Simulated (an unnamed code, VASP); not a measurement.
# The cost of calculations on RuB2

The system is a crystal of composition RuB2. A run at the HSE06 level (6 atoms, 6×4×4 k mesh) needed 87 s in the unnamed code, on one NVIDIA H100 GPU and 2 threads of an AMD EPYC 7R13 (Zen 3).

Cell: 6 atoms, space group Pmmn, edges of 2.865, 4.645 and 4.045 Å, angles of 90°, 8.97 Å³ per atom. Single points with forces and stress, computed with the unnamed code. Settings: a 6×4×4 k mesh; no spin polarisation.

| Method | Basis | Gap (eV) | Pressure (GPa) | Largest force (eV/Å) | Wall time | Hardware | Notes |
| --- | --- | --- | --- | --- | --- | --- | --- |
| PBE | PAW, 420 eV | none | 1.9 | 0.487 | 6.5 s | 1 thread, Intel Xeon at 2.5 GHz (Skylake/Cascade Lake) |  |
| r²SCAN | PAW, 500 eV | none | −1.0 | 0.507 | 8.2 s | 2 threads, AMD EPYC (Zen 3) |  |
| HSE06 | PAW, 420 eV | none | −6.2 | 0.599 | 87 s | 1 × NVIDIA H100 + 2 threads, AMD EPYC 7R13 (Zen 3) | also bands on a path and fields on a grid |
| PBE0 | PAW, 420 eV | none | −6.2 | 0.624 | 32 s | 1 × NVIDIA H100 + 2 threads, AMD EPYC 7R13 (Zen 3) |  |

No ratio to PBE is drawn for r²SCAN, HSE06 or PBE0, since the runs differ in hardware and settings.

The starting cell is the same as above. Relaxations of cell and atoms, run with VASP 6.6.1. Settings: no spin polarisation.

| Method | Basis | k mesh | Relaxed volume (Å³/atom) | Gap (eV) | Hardware |
| --- | --- | --- | --- | --- | --- |
| PBEsol | PAW (B, Ru_pv), 500 eV | 18×12×12 | 8.85 | none | 1 MPI rank, AMD EPYC (Zen 5) |
| r²SCAN | PAW (B, Ru_pv), 550 eV | 9×5×6 | 8.98 | none | 1 MPI rank, Intel Xeon |

Each step of the r²SCAN (VASP) run was launched with `mpirun -np 1 vasp_std > vasp.out`.

Times are wall-clock times, each measured once on a host shared with other jobs, which makes it rough. Other jobs may have used the GPU too. The unnamed code was a development build of December 2026, and later builds may differ in speed. Results belong to these settings; their convergence is not shown here.
